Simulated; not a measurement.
# C3H6FNSi at 8 levels of theory: results, times and hardware

C3H6FNSi (SMILES C=C=C(F)N[SiH3]) has 12 atoms, and is taken here as neutral and with spin multiplicity 1. A run at the CCSD(T)/def2-TZVPP level (281 basis functions) needed 5.9 min, on 4 threads of an Arm Neoverse V1.

Neighbour distances include: Si–N 1.74 Å, C–F 1.35 Å, C–N 1.37 Å, C–C 1.30 to 1.31 Å. Single points, computed with an electronic-structure code. Hardware for each run: 4 threads of an Arm Neoverse V1.

| Method | Basis | Energy (hartree) | Correlation energy (hartree) | HOMO–LUMO gap (eV) | Dipole (D) | Wall time | Notes |
| --- | --- | --- | --- | --- | --- | --- | --- |
| PBE-D4 | def2-TZVPP (281 functions) | −561.62343 | – | 3.73 | 1.35 | 3.2 s | also forces |
| r²SCAN-D4 | def2-TZVPP (281 functions) | −561.91262 | – | 4.14 | 1.40 | 6.5 s | also forces |
| PBE0-D4 | def2-TZVPP (281 functions) | −561.66078 | – | 5.91 | – | 4.0 s |  |
| ωB97M-V | def2-TZVPP (281 functions) | −561.96012 | – | 10.15 | 1.42 | 15 s | also forces |
| ωB97X-V | def2-TZVPP (281 functions) | −561.94534 | – | 10.43 | – | 10 s |  |
| B2PLYP | def2-TZVPP (281 functions) | −561.75686 | – | – | – | 8.0 s | 10 frozen orbitals |
| MP2 | def2-QZVPP (535 functions) | −561.12748 | −1.12385 | – | – | 43 s | 10 frozen orbitals |
| CCSD(T) | def2-TZVPP (281 functions) | −561.11547 | −1.13295 | – | – | 5.9 min | 10 frozen orbitals |

With matching settings and hardware, r²SCAN-D4/def2-TZVPP took about 2.0 times as long as PBE-D4/def2-TZVPP, and ωB97M-V/def2-TZVPP about 4.5 times. No ratio to PBE-D4/def2-TZVPP is drawn for the other higher levels, since the runs differ in settings.

The CCSD(T)/def2-TZVPP run was launched with `dft run in.yaml --threads 4 --pin off --events-out ev --progress --plain --max-ram 10444MiB`.

Each time is the wall time of a single run on a shared host, where other jobs can slow it. The times of the program are those of a development build of December 2026. Unless noted, its times include a search for a lower state from other starts. The results hold for the settings shown, and need not be converged.
